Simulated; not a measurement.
# How long does CCSD(T) take for Sn2S?

Sn2S has 3 atoms, and is taken here with a charge of +1 and with spin multiplicity 2. A run at the CCSD(T)/def2-TZVPP level (142 basis functions) finished in 31 s, on 4 threads of an Arm Neoverse V2, building on an earlier run. Every run below took under a minute.

Neighbour distances: Sn–Sn 2.93 Å, Sn–S 2.45 Å. Single points, computed with an electronic-structure code. Settings: unrestricted; no search from other starts. Hardware for each run: 4 threads of an Arm Neoverse V2.
- PBE-D4 (def2-TZVP, 137 functions; core potential; started from an earlier run): 1.9 s; energy −826.47400 hartree
- r²SCAN-D4 (def2-TZVP, 137 functions; core potential; started from an earlier run): 5.5 s; energy −826.76618 hartree
- PBE0-D4 (def2-TZVP, 137 functions; core potential; started from an earlier run): 2.8 s; energy −826.50961 hartree
- B2PLYP (STO-3G, 63 functions; 41 frozen orbitals): 1.7 s; energy −12323.19824 hartree
- CCSD(T) (def2-TZVPP, 142 functions; 13 frozen orbitals; core potential; started from an earlier run): 31 s; energy −824.86455 hartree, correlation energy −0.77016 hartree

No ratio to PBE-D4/def2-TZVP is drawn for the higher levels, because of different settings or a start from an earlier run.

The CCSD(T)/def2-TZVPP run was launched with `dft run in.yaml --threads 4 --pin off --events-out ev --progress --plain --max-ram 3916MiB`.

Each time is the wall time of a single run on a shared host, where other jobs can slow it. The times of the program are those of a development build of December 2026. The results hold for the settings shown, and need not be converged.
